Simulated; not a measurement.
# Timings for CH2FIn2: HF and r²SCAN

CH2FIn2 (SMILES [CH2][In].[F][In]) has 6 atoms, and is taken here as neutral and with spin multiplicity 2. A run at the r²SCAN-D4/def2-SVP level (90 basis functions) needed 3.9 s, on 2 threads of an Arm Neoverse V2. Every run below took under ten seconds.

Neighbour distances: In–F 2.10 Å, In–C 2.26 Å, C–H 1.10 Å. No bond of normal length joins CH2In and InF, which come within 2.86 Å. Single points, run with an electronic-structure code. Settings: unrestricted. Each run used 2 threads of an Arm Neoverse V2.
- r²SCAN-D4 (def2-SVP, 90 functions; no search from other starts; core potential): 3.9 s; energy −519.37031 hartree
- HF (STO-3G, 66 functions): 7.2 s; energy −11502.22205 hartree

No ratio is drawn from the two times, since the runs differ in settings.

The r²SCAN-D4/def2-SVP run was launched with `dft run input.yaml --threads 2 --pin off --max-ram 4350MiB --events-out events.jsonl --progress --plain --runs-dir runs`.

Each time is the wall time of a single run on a host shared with other jobs, which makes it rough. The program was a development build of December 2026, and later builds may differ in speed. Unless noted, its times include a search for a lower state from other starts. Results belong to these settings; their convergence is not shown here.
